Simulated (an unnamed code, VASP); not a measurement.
# MoTl: results and run times by method

The system is a crystal of composition MoTl. A run at the r²SCAN level (2 atoms, 5×5×5 k mesh) took 1.5 s in the unnamed code, on 1 thread of an Intel Xeon 6975P-C (Granite Rapids).

Cell: 2 atoms, space group Pm-3m, edges of 3.314 Å, angles of 90°, 18.20 Å³ per atom. Single point with populations and fields on a grid, run with VASP 6.6.1. Settings: plane waves to 500 eV with PAW (Mo_sv, Tl_d); a 7×7×7 k mesh; noncollinear spin; PBE+SOC. Result: pressure 5.6 GPa.

Another cell: 2 atoms, space group Pm-3m, edges of 3.425 Å, angles of 90°, 20.08 Å³ per atom. Single point with forces, stress and fields on a grid, computed with the unnamed code. Settings: plane waves to 500 eV with PAW; a 5×5×5 k mesh; no spin polarisation. r²SCAN took 1.5 s on 1 thread of an Intel Xeon 6975P-C (Granite Rapids). Result: no gap, pressure −9.6 GPa.

The r²SCAN run was launched with `dft run input.yaml --threads 1 --pin off --max-ram 2560MiB --backend cpu --events-out ev --progress --plain --runs-dir out`.

Each time is the wall time of a single run on a host shared with other jobs, which makes it rough. The unnamed code was a development build of December 2026, and later builds may differ in speed. The results hold for the settings shown, and need not be converged.
